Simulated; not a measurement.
# Timings for SiSbNH6S: HF and r²SCAN

SiSbNH6S (SMILES S[SiH2][NH][SbH2]) has 10 atoms, and is taken here as neutral and with spin multiplicity 1. A run at the r²SCAN-D4/def2-SVP level (106 basis functions) needed 5.7 s, on 2 threads of an AMD EPYC (Zen 3). Every run below took under ten seconds.

Neighbour distances include: Sb–N 2.05 Å, Si–S 2.16 Å, Si–N 1.70 Å, Sb–H 1.71 Å. Single points, computed with an electronic-structure code. Hardware for each run: 2 threads of an AMD EPYC (Zen 3).

| Method | Basis | Energy (hartree) | Wall time | Notes |
| --- | --- | --- | --- | --- |
| r²SCAN-D4 | def2-SVP (106 functions) | −986.06723 | 5.7 s | no search from other starts; core potential |
| HF | STO-3G (56 functions) | −6987.39269 | 2.3 s |  |

No cost ratio is given, since the runs differ in settings.

The r²SCAN-D4/def2-SVP run was launched with `dft run input.yaml --threads 2 --pin off --max-ram 4350MiB --events-out events.jsonl --progress --plain --runs-dir runs`.

Each time is the wall time of a single run on a shared host, where other jobs can slow it. The program was a development build of December 2026, and later builds may differ in speed. Unless noted, its times include a search for a lower state from other starts. The results hold for the settings shown, and need not be converged.
